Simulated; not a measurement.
# How long does r²SCAN take for SiSbNH4?

SiSbNH4 (SMILES N=[SiH][SbH2]) has 7 atoms, and is taken here as neutral and with spin multiplicity 1. A run at the r²SCAN-D4/def2-SVP level (78 basis functions) needed 4.5 s, on 1 thread of an AMD EPYC (Zen 3).

Neighbour distances include: Si–Sb 2.53 Å, Si–N 1.62 Å, Sb–H 1.69 Å, Si–H 1.48 Å. Single points, run with an electronic-structure code. Each run used 1 thread of an AMD EPYC (Zen 3).

| Method | Basis | Energy (hartree) | Wall time | Notes |
| --- | --- | --- | --- | --- |
| r²SCAN-D4 | def2-SVP (78 functions) | −586.74773 | 4.5 s | no search from other starts; core potential |
| HF | STO-3G (45 functions) | −6592.94417 | 1.9 s |  |

No ratio is drawn from the two times, since the runs differ in settings.

The r²SCAN-D4/def2-SVP run was launched with `dft run input.yaml --threads 1 --pin off --max-ram 2610MiB --events-out events.jsonl --progress --plain --runs-dir runs`.

Each time is the wall time of a single run on a host shared with other jobs, which makes it rough. The times of the program are those of a development build of December 2026. Unless noted, its times include a search for a lower state from other starts. The results hold for the settings shown, and need not be converged.
